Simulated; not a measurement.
# The cost of calculations on AlNH6F2

AlNH6F2 has 10 atoms, and is taken here as neutral and with spin multiplicity 1. A geometry optimisation at the CAM-B3LYP/cc-pVDZ level (90 basis functions) finished in 12 s, on 2 threads of an AMD EPYC 9R45 (Zen 5). Every run below took under a minute.

Neighbour distances at the start: Al–N 1.88 Å, Al–H 1.58 Å, F–H 0.91 to 0.92 Å, N–H 1.02 Å. No bond of normal length joins AlNH4, HF and HF, which come within 2.17 Å. Geometry optimisation, computed with an electronic-structure code. Settings: cc-pVDZ (90 functions). CAM-B3LYP took 12 s on 2 threads of an AMD EPYC 9R45 (Zen 5). Result: energy −500.52696 hartree, dipole 4.26 D.

Neighbour distances at the start: Al–N 1.89 Å, Al–H 1.59 Å, F–H 0.92 Å, N–H 1.02 Å. No bond of normal length joins AlNH4, HF and HF, which come within 2.17 Å. Geometry optimisation, computed with an electronic-structure code. Settings: cc-pVDZ (90 functions). PBE took 14 s on 2 threads of an Intel Xeon 6975P-C (Granite Rapids). Result: energy −500.18342 hartree, dipole 4.14 D.

The CAM-B3LYP run was launched with `dft run input.yaml --threads 2 --pin off --max-ram 3072MiB --backend cpu --events-out ev --progress --plain --runs-dir out`.

Times are wall-clock times, each measured once on a shared host, where other jobs can slow it. The times of the program are those of a development build of December 2026. Unless noted, its times include a search for a lower state from other starts. The results hold for the settings shown, and need not be converged.
